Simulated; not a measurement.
# Timings for Al7As7: PBE, PBE0 and more

Al7As7 has 14 atoms, and is taken here with a charge of −1 and with spin multiplicity 2. A run at the PBE0-D4/def2-TZVP level (595 basis functions) finished in 28 s, on one NVIDIA H100 GPU and 2 threads of an AMD EPYC 7R13 (Zen 3). Every run below took under a minute.

Neighbour distances: Al–As 2.33 to 2.79 Å, Al–Al 2.68 to 3.00 Å. Single points, run with an electronic-structure code. Settings: def2-TZVP (595 functions); unrestricted; no search from other starts; density fitting. Each run used one NVIDIA H100 GPU and 2 threads of an AMD EPYC 7R13 (Zen 3).

| Method | Energy (hartree) | Wall time | Notes |
| --- | --- | --- | --- |
| PBE-D4 | −17345.62492 | 20 s | started from an earlier run |
| LC-ωPBE | −17346.00698 | 25 s | started from an earlier run |
| PBE0-D4 | −17346.21089 | 28 s |  |

No ratio to PBE-D4 is drawn for LC-ωPBE or PBE0-D4, because of different settings or a start from an earlier run. A busy host probably lengthened the runs of PBE-D4, LC-ωPBE and PBE0-D4.

The PBE0-D4 run was launched with `dft run in.yaml --threads 2 --pin off --events-out ev --progress --plain --max-ram 32768MiB --backend cuda --devices 0, --max-vram 18GiB`.

Each time is the wall time of a single run on a host shared with other jobs, which makes it rough. Other jobs may have used the GPU too. The times of the program are those of a development build of December 2026. Results belong to these settings; their convergence is not shown here.
